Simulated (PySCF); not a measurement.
Timings for C6H7N: B97-D and PBE0

C6H7N (SMILES C#CC=NC1CC1) has 14 atoms, and is taken here as neutral and with spin multiplicity 1. An NMR calculation at the PBE0/pcSseg-1 level (154 basis functions) took 15 s in PySCF, on 1 thread of an Arm Neoverse V1. Every run below took under a minute.

Neighbour distances: C–N 1.27 to 1.40 Å, C–C 1.20 to 1.51 Å, C–H 1.05 to 1.09 Å. NMR calculations, computed with PySCF 2.14.0 (with in-house routines). Settings: pcSseg-1 (154 functions); density fitting. Each run used 1 thread of an Arm Neoverse V1.

Method  Mean C shielding (ppm)  Mean H shielding (ppm)  HOMO–LUMO gap (eV)  Wall time  Notes
B97-D   118.6                   29.00                   4.02                12 s       continuum solvent, chloroform
PBE0    122.3                   29.02                   6.02                15 s       also field gradients

No cost ratio is given, since the runs differ in settings.

Each time is the wall time of a single run on a shared host, where other jobs can slow it. Results belong to these settings; their convergence is not shown here.
